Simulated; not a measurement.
How long does PBE0 take for CHBFLi?

CHBFLi has 5 atoms, and is taken here as neutral and with spin multiplicity 1. A geometry optimisation at the PBE0-D4/def2-TZVP level (113 basis functions) finished in 30 s, on 2 threads of an Intel Xeon Platinum 8259CL (Cascade Lake). Every run below took under a minute.

Neighbour distances at the start include: C–F 1.36 Å, Li–F 2.03 Å, B–C 1.34 Å, Li–C 1.94 Å. Geometry optimisation, run with an electronic-structure code. Settings: def2-TZVP (113 functions). PBE0-D4 took 30 s on 2 threads of an Intel Xeon Platinum 8259CL (Cascade Lake). Result: energy −170.70061 hartree, dipole 6.60 D.

Neighbour distances at the start include: C–F 1.44 Å, Li–F 1.89 Å, B–C 1.45 Å, Li–C 2.11 Å. Geometry optimisation, computed with an electronic-structure code. Settings: def2-SVP (56 functions). PBE-D4 took 10 s on 2 threads of an Intel Xeon Platinum 8259CL (Cascade Lake). Result: energy −170.49370 hartree, dipole 6.13 D.

The PBE0-D4/def2-TZVP run was launched with:
    dft run in.yaml --threads 2 --pin off --events-out ev --progress --plain --max-ram 4352MiB

Times are wall-clock times, each measured once on a host shared with other jobs, which makes it rough. The program was a development build of December 2026, and later builds may differ in speed. Unless noted, its times include a search for a lower state from other starts. The results hold for the settings shown, and need not be converged.
